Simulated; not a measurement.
# MgLa35O53 at 3 levels of theory: results, times and hardware

The system is a supercell of composition MgLa35O53 with a charge of +1 per cell. A run at the HSE06 level (89 atoms, 1×1×1 k mesh) took 13 min, on 8 threads of an Intel Xeon at 2.5 GHz (Skylake/Cascade Lake), building on an earlier run.

Cell: 89 atoms, edges of 11.822, 11.822 and 12.376 Å, angles of 90°, 90° and 120°, 16.83 Å³ per atom. Single points with forces, run with an electronic-structure code. Settings: no spin polarisation.

| Method | Basis | k mesh | Gap (eV) | Largest force (eV/Å) | Wall time | Hardware | Notes |
| --- | --- | --- | --- | --- | --- | --- | --- |
| PBE | PAW (an earlier set), 420 eV | 2×2×2 shifted | 3.63 | 0.043 | 22 s | 1 × NVIDIA H100 + 4 threads, AMD EPYC 7R13 (Zen 3) | started from an earlier run; also populations and analysis of states |
| r²SCAN | PAW (an earlier set), 500 eV | 1×1×1 | 3.91 | 0.087 | 7.8 s | 1 × NVIDIA H100 + 4 threads, AMD EPYC 7R13 (Zen 3) |  |
| HSE06 | PAW (an earlier set), 420 eV | 1×1×1 | 4.89 | 0.199 | 13 min | 8 threads, Intel Xeon at 2.5 GHz (Skylake/Cascade Lake) | started from an earlier run; also populations and analysis of states |
| HSE06 | PAW (an earlier set), 420 eV | 1×1×1 | 4.89 | 0.199 | 32 s | 1 × NVIDIA H100 + 4 threads, AMD EPYC 7R13 (Zen 3) | started from an earlier run; also populations and analysis of states |

No ratio to PBE is drawn for r²SCAN, HSE06 (CPU) or HSE06 (GPU), since the runs differ in hardware or settings.

The HSE06 (CPU) run was launched with `dft run input.yaml --threads 8 --pin off --max-ram 19783MiB --backend cpu --events-out ev --progress --plain --runs-dir out`.

Times are wall-clock times, each measured once on a shared host, where other jobs can slow it. Other jobs may have used the GPU too. The times of the program are those of a development build of December 2026. Gaps lie between the cell's highest filled and lowest empty level on the k mesh. Results belong to these settings; their convergence is not shown here.
